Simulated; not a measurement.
SnSiHF2 at 2 levels of theory: results, times and hardware

SnSiHF2 has 5 atoms, and is taken here with a charge of +1 and with spin multiplicity 1. A run at the r²SCAN-D4/def2-SVP level (77 basis functions) took 0.98 s, on 1 thread of an Intel Xeon 6975P-C (Granite Rapids). Every run below took under ten seconds.

Neighbour distances: Sn–Si 3.06 Å, Sn–F 2.04 Å, Si–F 1.59 Å, Si–H 1.54 Å. Single points, run with an electronic-structure code. Each run used 1 thread of an Intel Xeon 6975P-C (Granite Rapids).

Method     Basis                    Energy (hartree)  HOMO–LUMO gap (eV)  Wall time  Notes
r²SCAN-D4  def2-SVP (77 functions)  −703.52327        1.91                0.98 s     no search from other starts; core potential
HF         STO-3G (47 functions)    −6445.29401       –                   0.42 s

No ratio is drawn from the two times, since the runs differ in settings.

The r²SCAN-D4/def2-SVP run was launched with:
    dft run input.yaml --threads 1 --pin off --max-ram 2610MiB --events-out events.jsonl --progress --plain --runs-dir runs

Times are wall-clock times, each measured once on a host shared with other jobs, which makes it rough. The program was a development build of December 2026, and later builds may differ in speed. Unless noted, its times include a search for a lower state from other starts. The results hold for the settings shown, and need not be converged.
